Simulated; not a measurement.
# What r²SCAN and CCSD(T) cost for SiN2H3Cl

SiN2H3Cl (SMILES Cl[SiH]1NN1) has 7 atoms, and is taken here as neutral and with spin multiplicity 1. A run at the CCSD(T)/def2-TZVP level (154 basis functions) finished in 89 s, on 1 thread of an Arm Neoverse N1.

Neighbour distances include: Si–Cl 2.05 Å, Si–N 1.73 Å, N–N 1.59 Å, Si–H 1.47 Å. Single points, run with an electronic-structure code. Each one ran with 1 thread of an Arm Neoverse N1.

| Method | Basis | Energy (hartree) | Correlation energy (hartree) | HOMO–LUMO gap (eV) | Dipole (D) | Wall time | Notes |
| --- | --- | --- | --- | --- | --- | --- | --- |
| PBE0 | def2-TZVPD (190 functions) | −860.67786 | – | 6.95 | 1.16 | 19 s | also forces |
| CCSD(T) | def2-TZVP (154 functions) | −859.91758 | −0.77665 | – | – | 89 s | 12 frozen orbitals |

No ratio is drawn from the two times, since the runs differ in settings.

Another geometry was used too. Neighbour distances include: Si–Cl 2.00 Å, Si–N 1.73 Å, N–N 1.51 Å, Si–H 1.44 Å. Single point, run with an electronic-structure code. Settings: def2-SVP (79 functions); no search from other starts. r²SCAN-D4 took 4.2 s on 1 thread of an Arm Neoverse N1. Result: energy −860.55405 hartree, HOMO–LUMO gap 4.77 eV.

The CCSD(T)/def2-TZVP run was launched with `dft run input.yaml --threads 1 --pin off --max-ram 2610MiB --events-out events.jsonl --progress --plain --runs-dir runs`.

Each time is the wall time of a single run on a shared host, where other jobs can slow it. The program was a development build of December 2026, and later builds may differ in speed. Unless noted, its times include a search for a lower state from other starts. The results hold for the settings shown, and need not be converged.
